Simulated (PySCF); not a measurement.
Timings for C8H11N: WP04 and B3LYP

C8H11N (SMILES CC(C)c1ccncc1) has 20 atoms, and is taken here as neutral and with spin multiplicity 1. An NMR calculation at the B3LYP/pcSseg-1 level (208 basis functions) finished in 36 s in PySCF, on 1 thread of an Arm Neoverse V1. Every run below took under a minute.

Neighbour distances: C–N 1.32 Å, C–C 1.38 to 1.53 Å, C–H 1.08 to 1.10 Å. NMR calculations, computed with PySCF 2.14.0 (with in-house routines). Settings: pcSseg-1 (208 functions); density fitting. Each one ran with 1 thread of an Arm Neoverse V1.

Method  Mean C shielding (ppm)  Mean H shielding (ppm)  HOMO–LUMO gap (eV)  Wall time  Notes
B3LYP   77.8                    27.90                   6.37                36 s       continuum solvent, chloroform; also field gradients
WP04    72.0                    28.21                   5.75                24 s       continuum solvent, cyclohexane

No ratio is drawn from the two times, since the runs differ in settings.

Each time is the wall time of a single run on a shared host, where other jobs can slow it. Results belong to these settings; their convergence is not shown here.
